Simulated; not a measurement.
# Zr7ZnO15 at 3 levels of theory: results, times and hardware

The system is a supercell of composition Zr7ZnO15 with a charge of +1 per cell. A run at the HSE06 level (23 atoms, 1×1×1 shifted k mesh) needed 51 s, on one NVIDIA H100 GPU and 2 threads of an AMD EPYC 7R13 (Zen 3), building on an earlier run. Every run below took under a minute.

Cell: 23 atoms, edges of 7.358 Å, angles of 121°, 121° and 88.2°, 12.05 Å³ per atom. Single points with forces, computed with an electronic-structure code. Settings: a 1×1×1 shifted k mesh; spin-polarised; total moment held. Each one ran with one NVIDIA H100 GPU and 2 threads of an AMD EPYC 7R13 (Zen 3).

| Method | Basis | Gap (eV) | Largest force (eV/Å) | Net moment (μB) | Wall time | Notes |
| --- | --- | --- | --- | --- | --- | --- |
| PBE | PAW (an earlier set), 550 eV | 0.40 | 0.016 | 1.00 | 6.3 s |  |
| r²SCAN | PAW (an earlier set), 500 eV | 0.61 | 0.211 | 1.00 | 10 s |  |
| HSE06 | PAW (an earlier set), 420 eV | 1.33 | 0.364 | 1.00 | 51 s | started from an earlier run; also populations, field gradients and analysis of states |

No ratio to PBE is drawn for r²SCAN or HSE06, since the runs differ in settings. At one k point in this cell, the results of HSE06 may be off.

Each time is the wall time of a single run on a host shared with other jobs, which makes it rough. Other jobs may have used the GPU too. The times of the program are those of a development build of December 2026. With spin, its times can include a search for a lower state. Gaps lie between the cell's highest filled and lowest empty level on the k mesh. The 1×1×1 mesh is coarse, and a denser one would cost more. The results hold for the settings shown, and need not be converged.
